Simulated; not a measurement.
How long does PBE0 take for BCl4?

BCl4 has 5 atoms, and is taken here with a charge of −1 and with spin multiplicity 3, which need not be its ground state. A run at the PBE0-D4/def2-TZVPD level (221 basis functions) needed 30 s, on 4 threads of an Arm Neoverse V2. Every run below took under a minute.

Neighbour distances: B–Cl 1.88 Å. Single points, run with an electronic-structure code. Settings: def2-TZVPD (221 functions); unrestricted; no search from other starts. Each one ran with 4 threads of an Arm Neoverse V2.

Method     Energy (hartree)  Wall time  Notes
PBE-D4     −1864.98785       14 s       started from an earlier run
r²SCAN-D4  −1865.61834       49 s       started from an earlier run
PBE0-D4    −1865.11127       30 s

No ratio to PBE-D4 is drawn for r²SCAN-D4 or PBE0-D4, because of different settings or a start from an earlier run. The highest filled level lies above zero in at least one run, where the extra charge is then held only by the finite basis.

The PBE0-D4 run was launched with:
    dft run in.yaml --threads 4 --pin off --events-out ev --progress --plain --max-ram 3916MiB

Each time is the wall time of a single run on a shared host, where other jobs can slow it. The times of the program are those of a development build of December 2026. Results belong to these settings; their convergence is not shown here.
